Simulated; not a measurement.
# Timings for La3Cd2As6: PBE, r²SCAN and more

The system is a periodic cell of composition La3Cd2As6. A relaxation of cell and atoms at the r²SCAN level (22 atoms, 2×2×2 k mesh) took 2.0 min, on 6 threads of an Intel Xeon Platinum 8488C (Sapphire Rapids).

Starting cell: 22 atoms, space group C2/m, edges of 11.057, 11.057 and 12.323 Å, angles of 100.7°, 100.7° and 21.3°, 24.46 Å³ per atom. Relaxations of cell and atoms, run with an electronic-structure code. Settings: a 2×2×2 k mesh; no spin polarisation. Each run used 6 threads of an Intel Xeon Platinum 8488C (Sapphire Rapids).
- PBE (plane waves to 420 eV with PAW (an earlier set)): 66 s; relaxed volume 24.97 Å³/atom, no gap
- PBEsol (plane waves to 420 eV with PAW (an earlier set)): 68 s; relaxed volume 23.73 Å³/atom, no gap
- r²SCAN (plane waves to 500 eV with PAW (an earlier set)): 2.0 min; relaxed volume 24.80 Å³/atom, no gap

No ratio to PBE is drawn for r²SCAN, since the runs differ in settings.

The r²SCAN run was launched with `dft run input.yaml --threads 6 --pin off --max-ram 14336MiB --backend cpu --events-out ev --progress --plain --runs-dir out`.

Times are wall-clock times, each measured once on a host shared with other jobs, which makes it rough. The times of the program are those of a development build of December 2026. The 2×2×2 mesh is coarse, and a denser one would cost more. The results hold for the settings shown, and need not be converged.
